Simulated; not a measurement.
# Timings for C5H5BrO2: r²SCAN, CCSD(T) and more

C5H5BrO2 (SMILES O=C1OCC=C1CBr) has 13 atoms, and is taken here as neutral and with spin multiplicity 1. A run at the CCSD(T)/def2-SVP level (155 basis functions) took 61 s, on 4 threads of an Arm Neoverse V1. Every run below took under five minutes.

Neighbour distances: C–Br 1.95 Å, C–O 1.20 to 1.42 Å, C–C 1.34 to 1.49 Å, C–H 1.09 to 1.11 Å. Single points, run with an electronic-structure code. Hardware for each run: 4 threads of an Arm Neoverse V1.

| Method | Basis | Energy (hartree) | Correlation energy (hartree) | Wall time | Notes |
| --- | --- | --- | --- | --- | --- |
| MP2 | def2-TZVPP (335 functions) | −2916.05279 | −1.52769 | 12 s | 16 frozen orbitals |
| CCSD(T) | def2-SVP (155 functions) | −2915.13846 | −1.32683 | 61 s | 16 frozen orbitals |

No cost ratio is given, since the runs differ in settings.

Another geometry was used too. Neighbour distances: C–Br 1.95 Å, C–O 1.20 to 1.41 Å, C–C 1.33 to 1.49 Å, C–H 1.07 to 1.10 Å. Single point, run with an electronic-structure code. Settings: def2-SVP (155 functions); no search from other starts. r²SCAN-D4 took 2.3 s on 4 threads of an Arm Neoverse V1. Result: energy −2917.38268 hartree.

The CCSD(T)/def2-SVP run was launched with `dft run input.yaml --threads 4 --pin off --max-ram 7830MiB --events-out events.jsonl --progress --plain --runs-dir runs`.

Each time is the wall time of a single run on a host shared with other jobs, which makes it rough. The times of the program are those of a development build of December 2026. Unless noted, its times include a search for a lower state from other starts. Results belong to these settings; their convergence is not shown here.
